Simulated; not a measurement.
# How long does r²SCAN take for Nb6GaGe?

The system is a crystal of composition Nb6GaGe. A run at the r²SCAN level (8 atoms, 5×5×5 k mesh) needed 3.7 s, on 8 threads of an Arm Neoverse N1. Every run below took under a minute.

Cell: 8 atoms, space group Pm-3, edges of 5.185 Å, angles of 90°, 17.43 Å³ per atom. Single points with forces and stress, computed with an electronic-structure code. Settings: a 5×5×5 k mesh; no spin polarisation. Hardware for each run: 8 threads of an Arm Neoverse N1.

| Method | Basis | Gap (eV) | Pressure (GPa) | Largest force (eV/Å) | Wall time | Notes |
| --- | --- | --- | --- | --- | --- | --- |
| PBE | PAW, 420 eV | none | −1.1 | 0.198 | 11 s | symmetry off |
| PBEsol | PAW (JTH), 3600 eV | none | −7.0 | 0.128 | 36 s |  |
| r²SCAN | PAW, 500 eV | none | −3.0 | 0.162 | 3.7 s |  |

No ratio to PBE is drawn for r²SCAN, since the runs differ in settings.

The r²SCAN run was launched with `dft run input.yaml --threads 8 --pin off --max-ram 65536MiB --backend cpu --events-out ev --progress --plain --runs-dir out`.

Each time is the wall time of a single run on a host that no other job shared. The times of the program are those of a development build of December 2026. The results hold for the settings shown, and need not be converged.
